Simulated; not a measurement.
C5H12Ga: results and run times by method

C5H12Ga has 18 atoms, and is taken here as neutral and with spin multiplicity 2. A run at the CCSD(T)/def2-TZVPP level (371 basis functions) finished in 49 s, on one NVIDIA H100 GPU and 4 threads of an AMD EPYC 7R13 (Zen 3). Every run below took under a minute.

Neighbour distances: Ga–C 1.98 to 1.99 Å, C–C 1.31 Å, C–H 1.08 to 1.10 Å. No bond of normal length joins C3H9Ga and C2H3, which come within 2.66 Å. Single points, run with an electronic-structure code. Settings: unrestricted.

Method     Basis                       Energy (hartree)  Correlation energy (hartree)  Wall time  Hardware                                            Notes
BLYP-D4    def2-TZVPP (371 functions)  −2122.56039       –                             4.3 s      1 × NVIDIA H100 + 4 threads, AMD EPYC 7R13 (Zen 3)
PBE-D4     def2-TZVPP (371 functions)  −2122.01178       –                             3.8 s      1 × NVIDIA H100 + 4 threads, AMD EPYC 7R13 (Zen 3)
B97M-V     def2-TZVPP (371 functions)  −2122.21620       –                             5.5 s      1 × NVIDIA H100 + 4 threads, AMD EPYC 7R13 (Zen 3)
r²SCAN-D4  def2-TZVPP (371 functions)  −2122.45161       –                             5.0 s      1 × NVIDIA H100 + 4 threads, AMD EPYC 7R13 (Zen 3)
HF         STO-3G (55 functions)       −2094.85051       –                             9.5 s      4 threads, AMD EPYC 7R13 (Zen 3)
B3LYP-D4   def2-TZVPP (371 functions)  −2122.66951       –                             4.0 s      1 × NVIDIA H100 + 4 threads, AMD EPYC 7R13 (Zen 3)
PBE0-D4    def2-TZVPP (371 functions)  −2122.08681       –                             3.2 s      1 × NVIDIA H100 + 4 threads, AMD EPYC 7R13 (Zen 3)
ωB97M-V    def2-TZVPP (371 functions)  −2122.35128       –                             4.6 s      1 × NVIDIA H100 + 4 threads, AMD EPYC 7R13 (Zen 3)
PBE-QIDH   def2-TZVPP (371 functions)  −2121.71050       –                             3.5 s      1 × NVIDIA H100 + 4 threads, AMD EPYC 7R13 (Zen 3)  14 frozen orbitals
MP2        def2-QZVPP (734 functions)  −2120.98897       −1.37977                      8.0 s      1 × NVIDIA H100 + 4 threads, AMD EPYC 7R13 (Zen 3)  14 frozen orbitals
RPA@PBE    def2-TZVPP (371 functions)  −2121.31066       −1.83128                      5.0 s      1 × NVIDIA H100 + 4 threads, AMD EPYC 7R13 (Zen 3)  14 frozen orbitals
CCSD(T)    def2-TZVPP (371 functions)  −2120.75401       −1.19385                      49 s       1 × NVIDIA H100 + 4 threads, AMD EPYC 7R13 (Zen 3)  14 frozen orbitals

No ratio to PBE-D4/def2-TZVPP is drawn for the higher levels, because of different settings or searches for a lower state. ⟨S²⟩ of the unrestricted determinant reaches 2.05, against 0.75 for a pure spin state.

The CCSD(T)/def2-TZVPP run was launched with:
    dft run in.yaml --threads 4 --pin off --events-out ev --progress --plain --max-ram 63488MiB --backend cuda --devices 0, --max-vram 37GiB

Each time is the wall time of a single run on a shared host, where other jobs can slow it. Other jobs may have used the GPU too. The times of the program are those of a development build of December 2026. Unless noted, its times include a search for a lower state from other starts. The results hold for the settings shown, and need not be converged.
